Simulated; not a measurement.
The cost of calculations on CB3

CB3 has 4 atoms, and is taken here as neutral and with spin multiplicity 4, which need not be its ground state. A run at the CCSD(T)/def2-TZVPP level (124 basis functions) finished in 3.5 s, on 4 threads of an Arm Neoverse V2, building on an earlier run.

Neighbour distances: B–C 1.47 Å, B–B 1.64 to 1.82 Å. Single points, computed with an electronic-structure code. Settings: unrestricted; started from an earlier run. Hardware for each run: 4 threads of an Arm Neoverse V2.

Method      Basis                       Energy (hartree)  Correlation energy (hartree)  Wall time  Notes
BLYP-D4     def2-TZVP (124 functions)   −112.31807        –                             0.85 s     no search from other starts
PBE-D4      def2-TZVP (124 functions)   −112.18931        –                             0.85 s     no search from other starts
r²SCAN-D4   def2-TZVP (124 functions)   −112.29359        –                             1.4 s      no search from other starts
HF          def2-TZVP (124 functions)   −111.65798        –                             0.55 s     no search from other starts
PBE0-D4     def2-TZVP (124 functions)   −112.20271        –                             1.4 s
r²SCAN0-D4  def2-TZVP (124 functions)   −112.28190        –                             1.6 s      no search from other starts
ωB97X-V     def2-TZVP (124 functions)   −112.30618        –                             6.0 s      no search from other starts
PBE-QIDH    def2-TZVP (124 functions)   −112.16520        –                             1.1 s      4 frozen orbitals; no search from other starts
MP2         def2-TZVP (124 functions)   −111.99633        −0.33835                      0.45 s     4 frozen orbitals; no search from other starts
RPA@PBE     def2-TZVP (124 functions)   −112.24831        −0.62491                      1.0 s      4 frozen orbitals; no search from other starts
CCSD(T)     def2-TZVPP (124 functions)  −112.05285        −0.39487                      3.5 s      4 frozen orbitals; no search from other starts

No ratio to PBE-D4/def2-TZVP is drawn for the higher levels, because of different settings or a start from an earlier run.

The CCSD(T)/def2-TZVPP run was launched with:
    dft run in.yaml --threads 4 --pin off --events-out ev --progress --plain --max-ram 3916MiB

Times are wall-clock times, each measured once on a host shared with other jobs, which makes it rough. The program was a development build of December 2026, and later builds may differ in speed. Unless noted, its times include a search for a lower state from other starts. Results belong to these settings; their convergence is not shown here.
